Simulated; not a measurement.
# CH4AlLiSn: results and run times by method

CH4AlLiSn has 8 atoms, and is taken here as neutral and with spin multiplicity 1. A run at the r²SCAN-D4/def2-SVP level (87 basis functions) took 2.5 s, on 2 threads of an Arm Neoverse V2.

Neighbour distances include: Al–Sn 2.62 Å, Li–Sn 2.74 Å, Al–C 2.00 Å, Li–Al 2.80 Å. Single points, computed with an electronic-structure code. Hardware for each run: 2 threads of an Arm Neoverse V2.
- r²SCAN-D4 (def2-SVP, 87 functions; no search from other starts; core potential): 2.5 s; energy −504.63736 hartree
- HF (STO-3G, 50 functions): 0.48 s; energy −6249.36065 hartree

No cost ratio is given, since the runs differ in settings.

The r²SCAN-D4/def2-SVP run was launched with `dft run input.yaml --threads 2 --pin off --max-ram 4350MiB --events-out events.jsonl --progress --plain --runs-dir runs`.

Each time is the wall time of a single run on a host shared with other jobs, which makes it rough. The program was a development build of December 2026, and later builds may differ in speed. Unless noted, its times include a search for a lower state from other starts. Results belong to these settings; their convergence is not shown here.
